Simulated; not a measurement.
# GeSi2H2F: results and run times by method

GeSi2H2F (SMILES F[Si]#[Ge][SiH-2].[H+]) has 6 atoms, and is taken here with a charge of −1 and with spin multiplicity 1. A run at the r²SCAN-D4/def2-SVPD level (125 basis functions) needed 2.6 s, on 2 threads of an Intel Xeon Platinum 8259CL (Cascade Lake). Every run below took under ten seconds.

Neighbour distances: Ge–Si 2.32 to 2.34 Å, Si–F 1.78 Å, Si–H 1.58 Å. No bond of normal length joins GeSi2HF and H, which come within 2.07 Å. Single points, computed with an electronic-structure code. Hardware for each run: 2 threads of an Intel Xeon Platinum 8259CL (Cascade Lake).

| Method | Basis | Energy (hartree) | HOMO–LUMO gap (eV) | Wall time | Notes |
| --- | --- | --- | --- | --- | --- |
| r²SCAN-D4 | def2-SVPD (125 functions) | −2756.41835 | 1.19 | 2.6 s | no search from other starts |
| HF | STO-3G (43 functions) | −2721.81308 | – | 0.69 s |  |

No ratio is drawn from the two times, since the runs differ in settings.

The r²SCAN-D4/def2-SVPD run was launched with `dft run input.yaml --threads 2 --pin off --max-ram 4350MiB --events-out events.jsonl --progress --plain --runs-dir runs`.

Times are wall-clock times, each measured once on a host shared with other jobs, which makes it rough. The program was a development build of December 2026, and later builds may differ in speed. Unless noted, its times include a search for a lower state from other starts. The results hold for the settings shown, and need not be converged.
